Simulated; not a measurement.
# CH6B2O2: results and run times by method

CH6B2O2 (SMILES CBOBO) has 11 atoms, and is taken here as neutral and with spin multiplicity 3, which need not be its ground state. A run at the PBE0/def2-TZVPD level (245 basis functions) took 9.3 s, on 2 threads of an Arm Neoverse V2.

Neighbour distances include: B–O 1.36 to 1.39 Å, B–C 1.57 Å, O–H 0.98 Å, C–H 1.11 Å. Single point, computed with an electronic-structure code. Settings: def2-TZVPD (245 functions); unrestricted. PBE0 took 9.3 s on 2 threads of an Arm Neoverse V2. Result: energy −241.61186 hartree.

Another geometry was used too. Neighbour distances include: B–O 1.31 to 1.36 Å, B–C 1.59 Å, O–H 0.96 Å, C–H 1.09 Å. Single point, run with an electronic-structure code. Settings: def2-SVP (100 functions); unrestricted; no search from other starts. r²SCAN-D4 took 2.9 s on 2 threads of an Arm Neoverse V2. Result: energy −241.47912 hartree.

The PBE0/def2-TZVPD run was launched with `dft run input.yaml --threads 2 --pin off --max-ram 4350MiB --events-out events.jsonl --progress --plain --runs-dir runs`.

Times are wall-clock times, each measured once on a shared host, where other jobs can slow it. The program was a development build of December 2026, and later builds may differ in speed. Unless noted, its times include a search for a lower state from other starts. The results hold for the settings shown, and need not be converged.
